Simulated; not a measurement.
The cost of calculations on C3H9ITi

C3H9ITi has 14 atoms, and is taken here with a charge of +1 and with spin multiplicity 2. A run at the CCSD(T)/def2-SVP level (144 basis functions) finished in 5.3 min, on 4 threads of an Intel Xeon at 2.5 GHz, building on an earlier run. Every run below took under ten minutes.

Neighbour distances: Ti–I 2.59 Å, Ti–C 2.05 Å, C–H 1.11 Å. Single points, computed with an electronic-structure code. Settings: unrestricted; no search from other starts; core potential. Each one ran with 4 threads of an Intel Xeon at 2.5 GHz.

Method   Basis                      Energy (hartree)  Correlation energy (hartree)  Wall time  Notes
PBE-D4   def2-TZVP (242 functions)  −1266.27439       –                             20 s       started from an earlier run
PBE0-D4  def2-TZVP (242 functions)  −1266.31034       –                             73 s
CCSD(T)  def2-SVP (144 functions)   −1264.33522       −0.94482                      5.3 min    12 frozen orbitals; started from an earlier run

No ratio to PBE-D4/def2-TZVP is drawn for PBE0-D4/def2-TZVP or CCSD(T)/def2-SVP, since the runs differ in settings. ⟨S²⟩ of the unrestricted determinant reaches 1.13, against 0.75 for a pure spin state.

The CCSD(T)/def2-SVP run was launched with:
    dft run in.yaml --threads 4 --pin off --events-out ev --progress --plain --max-ram 4787MiB

Times are wall-clock times, each measured once on a host shared with other jobs, which makes it rough. The times of the program are those of a development build of December 2026. The results hold for the settings shown, and need not be converged.
